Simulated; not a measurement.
# Timings for InO2: PBE, CCSD(T) and more

InO2 has 3 atoms, and is taken here as neutral and with spin multiplicity 6, which need not be its ground state. A run at the CCSD(T)/def2-TZVPP level (112 basis functions) took 56 s, on one NVIDIA H100 GPU and 2 threads of an AMD EPYC 7R13 (Zen 3).

Neighbour distances: In–O 2.05 Å. Single points, run with an electronic-structure code. Settings: core potential.

| Method | Basis | Energy (hartree) | Correlation energy (hartree) | Wall time | Hardware | Notes |
| --- | --- | --- | --- | --- | --- | --- |
| PBE | def2-SVP (54 functions) | −339.97315 | – | 16 s | 1 thread, Arm Neoverse V1 | unrestricted |
| revPBE | def2-SVP (54 functions) | −340.13614 | – | 16 s | 1 thread, Arm Neoverse V1 | unrestricted |
| r²SCAN | def2-SVP (54 functions) | −340.12934 | – | 18 s | 1 thread, AMD EPYC 7R13 (Zen 3) | unrestricted |
| HF | def2-SVP (54 functions) | −338.58133 | – | 6.0 s | 1 thread, Arm Neoverse V1 | unrestricted |
| B3LYP | def2-SVP (54 functions) | −340.18182 | – | 9.5 s | 1 thread, Arm Neoverse V1 | unrestricted |
| CAM-B3LYP | def2-SVP (54 functions) | −340.03762 | – | 12 s | 1 thread, Arm Neoverse V1 | unrestricted |
| PBE0 | def2-SVP (54 functions) | −339.96001 | – | 5.5 s | 1 thread, AMD EPYC 7R13 (Zen 3) | unrestricted |
| B2PLYP | def2-SVP (54 functions) | −339.69967 | – | 22 s | 1 thread, Arm Neoverse V1 | 11 frozen orbitals; unrestricted |
| MP2 | def2-SVP (54 functions) | −338.84876 | −0.26743 | 9.5 s | 1 thread, Arm Neoverse V1 | 11 frozen orbitals; unrestricted; also forces |
| RPA@PBE | def2-SVP (54 functions) | −339.07677 | −0.59224 | 23 s | 1 thread, Arm Neoverse V1 | 11 frozen orbitals; unrestricted |
| CCSD(T) | def2-SVP (54 functions) | −338.88120 | −0.31935 | 2.8 s | 1 thread, Arm Neoverse V1 | 11 frozen orbitals; restricted open-shell; no search from other starts |
| CCSD(T) | def2-TZVPP (112 functions) | −339.19010 | −0.41845 | 56 s | 1 × NVIDIA H100 + 2 threads, AMD EPYC 7R13 (Zen 3) | 11 frozen orbitals; restricted open-shell |

No ratio to PBE/def2-SVP is drawn for the higher levels, because of different hardware or settings or searches for a lower state. The T1 diagnostic reaches 0.046, so coupled cluster is less dependable here than usual.

The CCSD(T)/def2-TZVPP run was launched with `dft run in.yaml --threads 2 --pin off --events-out ev --progress --plain --max-ram 24576MiB --backend cuda --devices 0, --max-vram 18GiB`.

Times are wall-clock times, each measured once on a shared host, where other jobs can slow it. Other jobs may have used the GPU too. The times of the program are those of a development build of December 2026. Unless noted, its times include a search for a lower state from other starts. Results belong to these settings; their convergence is not shown here.
